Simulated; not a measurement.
# W7Mo at 2 levels of theory: results, times and hardware

The system is a crystal of composition W7Mo. A run at the r²SCAN level (8 atoms, 8×8×8 k mesh) took 45 s, on 1 thread of an AMD EPYC 7R43 (Zen 3).

Cell: 8 atoms, space group Im-3m, edges of 5.508 Å, angles of 109.5°, 16.08 Å³ per atom. Single points with forces and stress, run with an electronic-structure code. Settings: no spin polarisation. Each run used 1 thread of an AMD EPYC 7R43 (Zen 3).
- PBE (plane waves to 420 eV with PAW; 6×6×6 mesh): 12 s; no gap, pressure 0.2 GPa
- r²SCAN (plane waves to 500 eV with PAW; 8×8×8 mesh): 45 s; no gap, pressure −4.1 GPa

No cost ratio is given, since the runs differ in settings.

The r²SCAN run was launched with `dft run input.yaml --threads 1 --pin off --max-ram 2560MiB --backend cpu --events-out ev --progress --plain --runs-dir out`.

Times are wall-clock times, each measured once on a shared host, where other jobs can slow it. The program was a development build of December 2026, and later builds may differ in speed. The results hold for the settings shown, and need not be converged.
